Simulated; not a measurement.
C14H18 at 3 levels of theory: results, times and hardware

C14H18 has 32 atoms, and is taken here with a charge of +1 and with spin multiplicity 2. A run at the PBE0-D4/def2-SVP level (286 basis functions) took 2.9 min, on 4 threads of an Arm Neoverse V2.

Neighbour distances: C–C 1.24 to 1.55 Å, C–H 1.11 Å. Single points, computed with an electronic-structure code. Settings: def2-SVP (286 functions); unrestricted; no search from other starts. Hardware for each run: 4 threads of an Arm Neoverse V2.

Method   Energy (hartree)  Wall time  Notes
PBE-D4   −542.79211        53 s       started from an earlier run
B97M-V   −543.50227        5.4 min    started from an earlier run
PBE0-D4  −542.84751        2.9 min

No ratio to PBE-D4 is drawn for B97M-V or PBE0-D4, because of different settings or a start from an earlier run.

The PBE0-D4 run was launched with:
    dft run in.yaml --threads 4 --pin off --events-out ev --progress --plain --max-ram 6963MiB

Times are wall-clock times, each measured once on a host shared with other jobs, which makes it rough. The program was a development build of December 2026, and later builds may differ in speed. The results hold for the settings shown, and need not be converged.
